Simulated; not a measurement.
# AlB2H2ClF at 2 levels of theory: results, times and hardware

AlB2H2ClF (SMILES F[B+][BH2-][Al+][Cl]) has 7 atoms, and is taken here with a charge of +1 and with spin multiplicity 3, which need not be its ground state. A run at the PBE0/def2-TZVPD level (221 basis functions) needed 2.1 min, on 1 thread of an AMD EPYC (Zen 3). Every run below took under five minutes.

Neighbour distances include: Al–Cl 2.04 Å, Al–B 2.03 Å, B–F 1.25 Å, B–B 1.59 Å. Single point, run with an electronic-structure code. Settings: def2-TZVPD (221 functions); unrestricted. PBE0 took 2.1 min on 1 thread of an AMD EPYC (Zen 3). Result: energy −852.66464 hartree.

Another geometry was used too. Neighbour distances include: Al–Cl 1.99 Å, Al–B 2.05 Å, B–F 1.24 Å, B–B 1.56 Å. Single point, run with an electronic-structure code. Settings: def2-SVP (88 functions); unrestricted; no search from other starts. r²SCAN-D4 took 11 s on 1 thread of an AMD EPYC (Zen 3). Result: energy −852.54911 hartree.

The PBE0/def2-TZVPD run was launched with `dft run input.yaml --threads 1 --pin off --max-ram 2610MiB --events-out events.jsonl --progress --plain --runs-dir runs`.

Each time is the wall time of a single run on a shared host, where other jobs can slow it. The program was a development build of December 2026, and later builds may differ in speed. Unless noted, its times include a search for a lower state from other starts. Results belong to these settings; their convergence is not shown here.
